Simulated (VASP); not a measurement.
Timings for Cd4In2Sb2Te4: PBEsol and HSE06

The system is an interface cell of composition Cd4In2Sb2Te4. A run at the HSE06 level (12 atoms, 4×3×1 k mesh) took 15 min in VASP, with 4 MPI ranks on an Intel Xeon Platinum 8488C (Sapphire Rapids).

Cell: 12 atoms, edges of 4.589, 6.489 and 13.820 Å, angles of 90°. Single points with forces and stress, computed with VASP 6.6.1. Settings: plane waves to 400 eV with PAW (Cd, In_d, Sb, Te); no spin polarisation.

Method  k mesh  Gap (eV)  Largest force (eV/Å)  Wall time  Hardware                                                  Notes
PBEsol  6×4×2   0.17      0.015                 8.0 min    1 MPI rank, Intel Xeon
HSE06   4×3×1   0.96      0.154                 15 min     4 MPI ranks, Intel Xeon Platinum 8488C (Sapphire Rapids)  PRECFOCK = Fast; also fields on a grid

No ratio is drawn from the two times, since the runs differ in hardware and settings. The time of HSE06 includes a first step with PBE, which took 37 s.

Each step of the HSE06 run was launched with:
    mpirun -np 4 vasp_std > vasp.out

Times are wall-clock times, each measured once on a host shared with other jobs, which makes it rough. Gaps lie between the cell's highest filled and lowest empty level on the k mesh. The results hold for the settings shown, and need not be converged.
